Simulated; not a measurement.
# How long does CCSD(T) take for CH3BOSn?

CH3BOSn has 7 atoms, and is taken here as neutral and with spin multiplicity 1. A run at the CCSD(T)/def2-TZVP level (161 basis functions) finished in 61 s, on 2 threads of an Arm Neoverse V1.

Neighbour distances include: Sn–C 2.25 Å, B–O 1.22 Å, B–C 1.51 Å, Sn–H 1.78 Å. Single points, computed with an electronic-structure code. Settings: core potential. Each one ran with 2 threads of an Arm Neoverse V1.

| Method | Basis | Energy (hartree) | Correlation energy (hartree) | HOMO–LUMO gap (eV) | Dipole (D) | Wall time | Notes |
| --- | --- | --- | --- | --- | --- | --- | --- |
| PBE0 | def2-TZVPD (197 functions) | −354.21567 | – | 3.81 | 4.44 | 5.7 s | also forces |
| CCSD(T) | def2-TZVP (161 functions) | −353.44087 | −0.83519 | – | – | 61 s | 7 frozen orbitals |

No cost ratio is given, since the runs differ in settings.

Another geometry was used too. Neighbour distances include: Sn–C 2.28 Å, B–O 1.19 Å, B–C 1.54 Å, Sn–H 1.82 Å. Single point, run with an electronic-structure code. Settings: def2-SVP (83 functions); no search from other starts; core potential. r²SCAN-D4 took 1.4 s on 2 threads of an Arm Neoverse V1. Result: energy −354.20699 hartree.

The CCSD(T)/def2-TZVP run was launched with `dft run input.yaml --threads 2 --pin off --max-ram 4350MiB --events-out events.jsonl --progress --plain --runs-dir runs`.

Each time is the wall time of a single run on a host shared with other jobs, which makes it rough. The times of the program are those of a development build of December 2026. Unless noted, its times include a search for a lower state from other starts. The results hold for the settings shown, and need not be converged.
